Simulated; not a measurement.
# How long does CCSD(T) take for AlSiH5O4?

AlSiH5O4 (SMILES O[SiH2][O][Al]([OH])[OH]) has 11 atoms, and is taken here as neutral and with spin multiplicity 1. A run at the CCSD(T)/def2-SVP level (117 basis functions) took 17 s, on 2 threads of an Arm Neoverse V1. Every run below took under a minute.

Neighbour distances: Si–O 1.66 Å, Al–O 1.69 to 1.71 Å, Si–H 1.49 Å, O–H 0.96 to 0.97 Å. Single points, computed with an electronic-structure code. Hardware for each run: 2 threads of an Arm Neoverse V1.
- PBE0 (def2-SVPD, 180 functions; also forces): 7.8 s; energy −835.16213 hartree, HOMO–LUMO gap 7.23 eV, dipole 2.80 D
- MP2 (def2-TZVPP, 278 functions; 14 frozen orbitals): 11 s; energy −834.82577 hartree, correlation energy −1.15643 hartree
- CCSD(T) (def2-SVP, 117 functions; 14 frozen orbitals): 17 s; energy −834.03162 hartree, correlation energy −0.95165 hartree

No ratio to PBE0/def2-SVPD is drawn for MP2/def2-TZVPP or CCSD(T)/def2-SVP, since the runs differ in settings.

Another geometry was used too. Neighbour distances: Si–O 1.62 to 1.63 Å, Al–O 1.65 to 1.67 Å, Si–H 1.46 Å, O–H 0.95 Å. Single point, run with an electronic-structure code. Settings: def2-SVP (117 functions); no search from other starts. r²SCAN-D4 took 2.7 s on 2 threads of an Arm Neoverse V1. Result: energy −835.47551 hartree, HOMO–LUMO gap 6.61 eV.

The CCSD(T)/def2-SVP run was launched with `dft run input.yaml --threads 2 --pin off --max-ram 5220MiB --events-out events.jsonl --progress --plain --runs-dir runs`.

Each time is the wall time of a single run on a shared host, where other jobs can slow it. The times of the program are those of a development build of December 2026. Unless noted, its times include a search for a lower state from other starts. Results belong to these settings; their convergence is not shown here.
